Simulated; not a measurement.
How long does CCSD(T) take for C5H6FNSi?

C5H6FNSi (SMILES N#CCCC#C[SiH2]F) has 14 atoms, and is taken here as neutral and with spin multiplicity 1. A run at the CCSD(T)/def2-SVP level (146 basis functions) took 38 s, on 4 threads of an Arm Neoverse V1. Every run below took under a minute.

Neighbour distances include: Si–F 1.63 Å, Si–C 1.82 Å, C–N 1.16 Å, C–C 1.22 to 1.55 Å. Single points, computed with an electronic-structure code. Each run used 4 threads of an Arm Neoverse V1.

Method   Basis                       Energy (hartree)  Correlation energy (hartree)  Wall time  Notes
MP2      def2-TZVPP (343 functions)  −637.15660        −1.33583                      13 s       12 frozen orbitals
CCSD(T)  def2-SVP (146 functions)    −636.47363        −1.16934                      38 s       12 frozen orbitals

No ratio is drawn from the two times, since the runs differ in settings.

Another geometry was used too. Neighbour distances include: Si–F 1.61 Å, Si–C 1.84 Å, C–N 1.14 Å, C–C 1.20 to 1.54 Å. Single point, computed with an electronic-structure code. Settings: def2-SVP (146 functions); no search from other starts. r²SCAN-D4 took 2.1 s on 4 threads of an Arm Neoverse V1. Result: energy −637.63811 hartree.

The CCSD(T)/def2-SVP run was launched with:
    dft run input.yaml --threads 4 --pin off --max-ram 7830MiB --events-out events.jsonl --progress --plain --runs-dir runs

Times are wall-clock times, each measured once on a host shared with other jobs, which makes it rough. The times of the program are those of a development build of December 2026. Unless noted, its times include a search for a lower state from other starts. The results hold for the settings shown, and need not be converged.
